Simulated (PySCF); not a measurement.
# Timings for C5H7PSi: ωB97X-D and PBE0

C5H7PSi has 14 atoms, and is taken here as neutral and with spin multiplicity 1. An NMR calculation at the PBE0/pcSseg-1 level (168 basis functions) took 23 s in PySCF, on 1 thread of an Arm Neoverse V1.

Neighbour distances include: C–P 1.62 to 1.75 Å, Si–C 1.92 Å, C–C 1.21 to 1.50 Å, Si–H 1.57 to 1.66 Å. No bond of normal length joins C5H6PSi and H, which come within 1.80 Å. TDDFT calculation with polarisability, computed with PySCF 2.14.0 (with in-house routines). Settings: def2-SVPD (204 functions); density fitting. ωB97X-D (5 singlets and 2 triplets) took 36 s on 1 thread of an Arm Neoverse V1. Result: lowest singlet excitation 4.24 eV, HOMO–LUMO gap 8.63 eV.

The geometry is the same as above. NMR calculation with field gradients, computed with PySCF 2.14.0 (with in-house routines). Settings: pcSseg-1 (168 functions); density fitting. PBE0 took 23 s on 1 thread of an Arm Neoverse V1. Result: mean C shielding 53.5 ppm, mean H shielding 26.43 ppm, HOMO–LUMO gap 5.23 eV.

Each time is the wall time of a single run on a host shared with other jobs, which makes it rough. The results hold for the settings shown, and need not be converged.
